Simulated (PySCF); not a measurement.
# The cost of calculations on C4H8OSi

C4H8OSi (SMILES [SiH3]OC=C1CC1) has 14 atoms, and is taken here as neutral and with spin multiplicity 1. A run at the CCSD(T)/pcseg-1 level (128 basis functions) needed 4.8 min in PySCF, on 1 thread of an Arm Neoverse V2. Every run below took under five minutes.

Neighbour distances include: Si–O 1.63 Å, C–O 1.35 Å, C–C 1.31 to 1.52 Å, Si–H 1.45 to 1.46 Å. Single points, run with PySCF 2.14.0. Hardware for each run: 1 thread of an Arm Neoverse V2.

| Method | Basis | Energy (hartree) | Correlation energy (hartree) | HOMO–LUMO gap (eV) | Dipole (D) | Wall time | Notes |
| --- | --- | --- | --- | --- | --- | --- | --- |
| PBE | 6-31G** (128 functions) | −521.43428 | – | 4.98 | 1.01 | 80 s | also forces |
| TPSS | def2-SVP (128 functions) | −521.71342 | – | 5.22 | 0.93 | 2.4 min | also forces |
| HF | def2-SVP (128 functions) | −519.61333 | – | 13.59 | 1.13 | 15 s | also forces |
| B3LYP | 6-31G* (110 functions) | −521.90301 | – | 6.65 | 1.05 | 62 s | Cartesian functions; also forces |
| PBE0 | def2-SVP (128 functions) | −521.24795 | – | 7.18 | 1.00 | 68 s | also forces |
| CCSD(T) | pcseg-1 (128 functions) | −520.68074 | −0.89530 | – | – | 4.8 min | 10 frozen orbitals |

With matching settings and hardware, PBE0/def2-SVP took about 0.48 times as long as TPSS/def2-SVP. A ratio under one can come from fewer iterations or a quieter host. No ratio to TPSS/def2-SVP is drawn for B3LYP/6-31G* or CCSD(T)/pcseg-1, since the runs differ in settings.

Another geometry was used too. Neighbour distances include: Si–O 1.67 Å, C–O 1.36 Å, C–C 1.32 to 1.53 Å, Si–H 1.49 Å. NMR calculations, computed with PySCF 2.14.0 (with in-house routines). Settings: pcSseg-1 (149 functions); density fitting. Hardware for each run: 1 thread of an Arm Neoverse V2.

| Method | Mean C shielding (ppm) | Mean H shielding (ppm) | HOMO–LUMO gap (eV) | Wall time |
| --- | --- | --- | --- | --- |
| PBE | 116.0 | 27.80 | 4.74 | 18 s |
| B3LYP | 115.1 | 28.13 | 6.39 | 12 s |

On like hardware and at like settings, B3LYP took about 0.68 times as long as PBE. A ratio under one can come from fewer iterations or a quieter host.

The CCSD(T)/pcseg-1 run was launched with `OMP_NUM_THREADS=1 python job.py`.

Each time is the wall time of a single run on a shared host, where other jobs can slow it. Results belong to these settings; their convergence is not shown here.
